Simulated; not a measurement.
The cost of calculations on C6H6FO

C6H6FO (SMILES F[C+]1C=COC=CC1) has 14 atoms, and is taken here with a charge of +1 and with spin multiplicity 1. A run at the CCSD(T)/def2-SVP level (142 basis functions) took 41 s, on 4 threads of an Arm Neoverse V1. Every run below took under a minute.

Neighbour distances: C–F 1.30 Å, C–O 1.29 to 1.39 Å, C–C 1.34 to 1.51 Å, C–H 1.09 to 1.11 Å. Single points, computed with an electronic-structure code. Hardware for each run: 4 threads of an Arm Neoverse V1.

Method   Basis                       Energy (hartree)  Correlation energy (hartree)  Wall time  Notes
MP2      def2-TZVPP (332 functions)  −406.24898        −1.39692                      11 s       8 frozen orbitals
CCSD(T)  def2-SVP (142 functions)    −405.60083        −1.22141                      41 s       8 frozen orbitals

No cost ratio is given, since the runs differ in settings.

Another geometry was used too. Neighbour distances: C–F 1.30 Å, C–O 1.29 to 1.35 Å, C–C 1.34 to 1.50 Å, C–H 1.08 to 1.09 Å. Single point, computed with an electronic-structure code. Settings: def2-SVP (142 functions); no search from other starts. r²SCAN-D4 took 1.9 s on 4 threads of an Arm Neoverse V1. Result: energy −406.46466 hartree.

The CCSD(T)/def2-SVP run was launched with:
    dft run input.yaml --threads 4 --pin off --max-ram 7830MiB --events-out events.jsonl --progress --plain --runs-dir runs

Times are wall-clock times, each measured once on a shared host, where other jobs can slow it. The program was a development build of December 2026, and later builds may differ in speed. Unless noted, its times include a search for a lower state from other starts. The results hold for the settings shown, and need not be converged.
